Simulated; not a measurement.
# What HF and r²SCAN cost for AlB2H4F

AlB2H4F has 8 atoms, and is taken here as neutral and with spin multiplicity 1. A run at the r²SCAN-D4/def2-SVP level (80 basis functions) took 0.75 s, on 2 threads of an Intel Xeon Platinum 8488C (Sapphire Rapids).

Neighbour distances: Al–F 1.66 Å, B–B 1.61 Å, B–H 1.17 to 1.19 Å. No bond of normal length joins AlF and B2H4, which come within 2.86 Å. Single points, run with an electronic-structure code. Each one ran with 2 threads of an Intel Xeon Platinum 8488C (Sapphire Rapids).

| Method | Basis | Energy (hartree) | Wall time | Notes |
| --- | --- | --- | --- | --- |
| r²SCAN-D4 | def2-SVP (80 functions) | −394.03899 | 0.75 s | no search from other starts |
| HF | STO-3G (28 functions) | −388.05108 | 0.10 s |  |

No ratio is drawn from the two times, since the runs differ in settings.

The r²SCAN-D4/def2-SVP run was launched with `dft run input.yaml --threads 2 --pin off --max-ram 4350MiB --events-out events.jsonl --progress --plain --runs-dir runs`.

Each time is the wall time of a single run on a shared host, where other jobs can slow it. The times of the program are those of a development build of December 2026. Unless noted, its times include a search for a lower state from other starts. The results hold for the settings shown, and need not be converged.
